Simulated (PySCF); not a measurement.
# C2H7FGeOSi: results and run times by method

C2H7FGeOSi (SMILES C=[C](F)[GeH2][O][SiH3]) has 13 atoms, and is taken here as neutral and with spin multiplicity 1. An NMR calculation at the PBE0/pcSseg-1 level (168 basis functions) took 21 s in PySCF, on 1 thread of an AMD EPYC 7R13 (Zen 3).

Neighbour distances include: Ge–O 1.73 Å, Ge–C 1.96 Å, Si–O 1.63 Å, C–F 1.36 Å. NMR calculations, run with PySCF 2.14.0 (with in-house routines). Settings: pcSseg-1 (168 functions); density fitting. Hardware for each run: 1 thread of an AMD EPYC 7R13 (Zen 3).
- OLYP (continuum solvent, acetone): 12 s; mean C shielding 44.5 ppm, mean H shielding 26.35 ppm, HOMO–LUMO gap 5.47 eV
- PBE0 (also fields on a grid): 21 s; mean C shielding 41.2 ppm, mean H shielding 26.35 ppm, HOMO–LUMO gap 7.61 eV

No cost ratio is given, since the runs differ in settings.

Times are wall-clock times, each measured once on a host shared with other jobs, which makes it rough. The results hold for the settings shown, and need not be converged.
